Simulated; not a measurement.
# How long does CCSD(T) take for C3H3NO?

C3H3NO has 8 atoms, and is taken here with a charge of +1 and with spin multiplicity 2. A run at the CCSD(T)/def2-QZVPP level (375 basis functions) finished in 1.8 min, on one NVIDIA H100 GPU and 2 threads of an AMD EPYC 7R13 (Zen 3). Every run below took under five minutes.

Neighbour distances: C–O 1.20 Å, C–N 1.15 Å, C–C 1.48 to 1.49 Å, C–H 1.09 Å. Single points, computed with an electronic-structure code. Settings: unrestricted.

| Method | Basis | Energy (hartree) | Correlation energy (hartree) | Wall time | Hardware | Notes |
| --- | --- | --- | --- | --- | --- | --- |
| PBE-D4 | def2-TZVPP (197 functions) | −245.48247 | – | 4.2 s | 2 threads, AMD EPYC 7R13 (Zen 3) |  |
| r²SCAN-D4 | def2-TZVPP (197 functions) | −245.62764 | – | 8.5 s | 2 threads, AMD EPYC 7R13 (Zen 3) |  |
| B3LYP-D4 | def2-TZVPP (197 functions) | −245.76588 | – | 4.3 s | 2 threads, AMD EPYC 7R13 (Zen 3) |  |
| PBE0-D4 | def2-TZVPP (197 functions) | −245.47369 | – | 4.6 s | 2 threads, AMD EPYC 7R13 (Zen 3) |  |
| ωB97M-V | def2-TZVPP (197 functions) | −245.67214 | – | 11 s | 2 threads, AMD EPYC 7R13 (Zen 3) |  |
| B2PLYP | def2-TZVPP (197 functions) | −245.56727 | – | 7.5 s | 2 threads, AMD EPYC 7R13 (Zen 3) | 5 frozen orbitals |
| CCSD(T) | def2-TZVPP (197 functions) | −245.26681 | −0.89300 | 15 s | 1 × NVIDIA H100 + 2 threads, AMD EPYC 7R13 (Zen 3) | 5 frozen orbitals |
| CCSD(T) | def2-QZVPP (375 functions) | −245.32863 | −0.94435 | 1.8 min | 1 × NVIDIA H100 + 2 threads, AMD EPYC 7R13 (Zen 3) | 5 frozen orbitals |

No ratio to PBE-D4/def2-TZVPP is drawn for the higher levels, because of different hardware or settings or searches for a lower state. ⟨S²⟩ of the unrestricted determinant reaches 0.93, against 0.75 for a pure spin state.

The CCSD(T)/def2-QZVPP run was launched with `dft run in.yaml --threads 2 --pin off --events-out ev --progress --plain --max-ram 32768MiB --backend cuda --devices 0, --max-vram 18GiB`.

Each time is the wall time of a single run on a host shared with other jobs, which makes it rough. Other jobs may have used the GPU too. The times of the program are those of a development build of December 2026. Unless noted, its times include a search for a lower state from other starts. Results belong to these settings; their convergence is not shown here.
